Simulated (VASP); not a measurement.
The cost of calculations on Na3Sc2B3O9

The system is a periodic cell of composition Na3Sc2B3O9. A run at the r²SCAN level (34 atoms, 3×3×3 k mesh) finished in 45 min in VASP, with 1 MPI rank on an Intel Xeon Platinum 8375C (Ice Lake).

Cell: 34 atoms, space group R-3c, edges of 8.372 Å, angles of 62.6°, 12.90 Å³ per atom. Single points with forces, stress and field gradients, run with VASP 6.6.1. Settings: plane waves to 520 eV with PAW (B, Na_pv, O, Sc_sv); a 3×3×3 k mesh; no spin polarisation.

Method  Gap (eV)  Pressure (GPa)  Largest force (eV/Å)  Wall time  Hardware
PBE     3.73      −0.1            0.033                 17 min     1 MPI rank, Intel Xeon Platinum 8488C (Sapphire Rapids)
r²SCAN  4.17      −3.1            0.243                 45 min     1 MPI rank, Intel Xeon Platinum 8375C (Ice Lake)

No cost ratio is given, since the runs differ in hardware and settings. From PBE to r²SCAN the gap goes from 3.73 to 4.17 eV. The time of r²SCAN includes a first step with PBE, which took 11 min.

Each step of the r²SCAN run was launched with:
    mpirun -np 1 vasp_std > vasp.out

Each time is the wall time of a single run on a host shared with other jobs, which makes it rough. Gaps are read on the k mesh, which can miss the band edges. The results hold for the settings shown, and need not be converged.
